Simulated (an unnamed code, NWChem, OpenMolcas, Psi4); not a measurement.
# Timings for Si2H5Cl: PBE, CCSD(T) and more

Si2H5Cl (SMILES [SiH3][SiH2]Cl) has 8 atoms, and is taken here as neutral and with spin multiplicity 1. A run at the CCSD(T)/cc-pVDZ level (79 basis functions) needed 9.3 s in the unnamed code, on 1 thread of an Intel Xeon Platinum 8259CL (Cascade Lake).

Neighbour distances: Si–Cl 2.06 Å, Si–Si 2.34 Å, Si–H 1.48 to 1.49 Å. Single points, computed with the unnamed code. Settings: cc-pVDZ (79 functions). Each run used 1 thread of an Intel Xeon Platinum 8259CL (Cascade Lake).

| Method | Energy (hartree) | Correlation energy (hartree) | HOMO–LUMO gap (eV) | Wall time | Notes |
| --- | --- | --- | --- | --- | --- |
| BLYP | −1042.18766 | – | 5.80 | 6.3 s |  |
| PBE | −1041.71708 | – | 5.75 | 6.3 s |  |
| r²SCAN | −1042.13385 | – | 6.32 | 12 s |  |
| HF | −1040.31677 | – | 13.98 | 3.3 s |  |
| B3LYP | −1042.27886 | – | 7.44 | 8.1 s |  |
| HSE06 | −1041.80201 | – | 7.04 | 8.7 s |  |
| PBE0 | −1041.82339 | – | 7.81 | 8.1 s |  |
| B2PLYP | −1041.80969 | – | – | 11 s | 15 frozen orbitals |
| MP2 | −1040.65452 | −0.33775 | – | 4.2 s | 15 frozen orbitals |
| RPA@PBE | −1040.91781 | −0.63184 | – | 9.6 s | 15 frozen orbitals |
| CCSD(T) | −1040.71908 | −0.40231 | – | 9.3 s | 15 frozen orbitals |

With matching settings and hardware, PBE0 took about 1.3 times as long as PBE, B2PLYP about 1.8 times and RPA@PBE about 1.5 times. No ratio to PBE is drawn for MP2 or CCSD(T), since the runs differ in settings. MP2 gives 84 % of the correlation energy of CCSD(T).

The geometry is the same as above. Single points, run with Psi4 1.11. Settings: cc-pVDZ (79 functions).

| Method | Energy (hartree) | Correlation energy (hartree) | HOMO–LUMO gap (eV) | Dipole (D) | Hardware | Notes |
| --- | --- | --- | --- | --- | --- | --- |
| revPBE | −1042.01332 | – | 5.81 | 1.35 | 1 thread, Intel Xeon Platinum 8259CL (Cascade Lake) | also forces |
| M06-L | −1042.22485 | – | 6.45 | 1.59 | 1 thread, Intel Xeon Platinum 8259CL (Cascade Lake) | also forces |
| HF | −1040.31677 | – | 13.98 | 1.72 | 1 thread, AMD EPYC 7R43 (Zen 3) | also forces |
| B3LYP | −1042.27886 | – | 7.44 | 1.45 | 1 thread, Intel Xeon Platinum 8259CL (Cascade Lake) | also forces |
| DSD-PBEP86 | −1041.28471 | – | – | – | 1 thread, AMD EPYC 7R43 (Zen 3) | 15 frozen orbitals; density fitting for correlation |
| MP2 | −1040.65452 | −0.33775 | – | – | 1 thread, AMD EPYC 7R43 (Zen 3) | 15 frozen orbitals |
| MP3 | −1040.70233 | −0.38556 | – | – | 1 thread, AMD EPYC 7R43 (Zen 3) | 15 frozen orbitals |
| CCSD(T) | −1040.71908 | −0.40231 | – | – | 1 thread, AMD EPYC 7R43 (Zen 3) | 15 frozen orbitals |

MP2 gives 84 % of the correlation energy of CCSD(T).

The geometry is the same as above. Single points, run with OpenMolcas 26.06. Settings: cc-pVDZ (79 functions). Each run used 1 thread of an AMD EPYC 7R43 (Zen 3).

| Method | Energy (hartree) | Correlation energy (hartree) | HOMO–LUMO gap (eV) | Dipole (D) | Notes |
| --- | --- | --- | --- | --- | --- |
| PBE | −1041.71708 | – | 5.75 | 1.36 | also forces |
| r²SCAN | −1042.13385 | – | 6.32 | 1.47 | also forces |
| HF | −1040.31677 | – | 13.98 | 1.72 | also forces |
| PBE0 | −1041.82339 | – | 7.81 | 1.50 | also forces |
| B2PLYP | −1041.80969 | – | – | – | 15 frozen orbitals |
| MP2 | −1040.65452 | −0.33775 | – | – | 15 frozen orbitals |
| CCSD(T) | −1040.71908 | −0.40231 | – | – | 15 frozen orbitals |

MP2 gives 84 % of the correlation energy of CCSD(T).

The geometry is the same as above. Single points, computed with NWChem 7.3.0. Settings: cc-pVDZ (79 functions). Hardware for each run: 1 thread of an AMD EPYC 7R43 (Zen 3).

| Method | Energy (hartree) | Correlation energy (hartree) | HOMO–LUMO gap (eV) | Dipole (D) | Notes |
| --- | --- | --- | --- | --- | --- |
| PBE | −1041.71708 | – | 5.75 | 1.36 | also forces |
| HF | −1040.31677 | – | 13.98 | 1.72 | also forces |
| B3LYP | −1042.27886 | – | 7.44 | 1.45 | also forces |
| MP2 | −1040.65452 | −0.33775 | – | – | 15 frozen orbitals; also forces |
| CCSD(T) | −1040.71908 | −0.40231 | – | – | 15 frozen orbitals |

With matching settings and hardware, B3LYP took about as long as PBE. No ratio to PBE is drawn for MP2 or CCSD(T), since the runs differ in settings. MP2 gives 84 % of the correlation energy of CCSD(T).

The CCSD(T) (unnamed code) run was launched with `dft run job.yaml --threads 1 --pin off --max-ram 3480MiB --events-out events.jsonl --progress --plain --runs-dir runs`.

Each time is the wall time of a single run on a host shared with other jobs, which makes it rough. The times of the unnamed code are those of a development build of December 2026. Unless noted, its times include a search for a lower state from other starts. The results hold for the settings shown, and need not be converged.
